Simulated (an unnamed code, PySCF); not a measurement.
# The cost of calculations on C3H7NO

C3H7NO (SMILES [H]N=COCC) has 12 atoms, and is taken here as neutral and with spin multiplicity 1. A run at the CCSD(T)/def2-SVP level (105 basis functions) took 4.2 s in the unnamed code, on 4 threads of an AMD EPYC 7R43 (Zen 3).

Neighbour distances include: C–O 1.34 to 1.42 Å, C–N 1.25 Å, C–C 1.52 Å, N–H 1.02 Å. TDDFT calculations with polarisability, run with PySCF 2.14.0 (with in-house routines). Settings: def2-SVPD (159 functions); density fitting. Each run used 1 thread of an Arm Neoverse V1.

| Method | Lowest singlet excitation (eV) | HOMO–LUMO gap (eV) | Notes |
| --- | --- | --- | --- |
| KT2 | 6.40 | 6.09 | 1 singlet and 2 triplets; Tamm–Dancoff; also fields on a grid |
| PBE0 | 6.46 | 8.53 | 6 singlets and 2 triplets |

Another geometry was used too. Neighbour distances include: C–O 1.34 to 1.44 Å, C–N 1.28 Å, C–C 1.51 Å, N–H 1.03 Å. Single points, computed with the unnamed code. Each one ran with 4 threads of an AMD EPYC 7R43 (Zen 3).

| Method | Basis | Energy (hartree) | Correlation energy (hartree) | Wall time | Notes |
| --- | --- | --- | --- | --- | --- |
| MP2 | def2-TZVPP (253 functions) | −248.02318 | −0.94961 | 2.5 s | 5 frozen orbitals |
| CCSD(T) | def2-SVP (105 functions) | −247.62696 | −0.84005 | 4.2 s | 5 frozen orbitals |

No cost ratio is given, since the runs differ in settings.

Another geometry was used too. Neighbour distances include: C–O 1.32 to 1.43 Å, C–N 1.26 Å, C–C 1.52 Å, N–H 1.01 Å. Single point, computed with the unnamed code. Settings: def2-SVP (105 functions); no search from other starts. r²SCAN-D4 took 0.76 s on 4 threads of an AMD EPYC 7R43 (Zen 3). Result: energy −248.16337 hartree.

The CCSD(T)/def2-SVP run was launched with `dft run input.yaml --threads 4 --pin off --max-ram 8700MiB --events-out events.jsonl --progress --plain --runs-dir runs`.

Each time is the wall time of a single run on a shared host, where other jobs can slow it. The times of the unnamed code are those of a development build of December 2026. Unless noted, its times include a search for a lower state from other starts. Results belong to these settings; their convergence is not shown here.
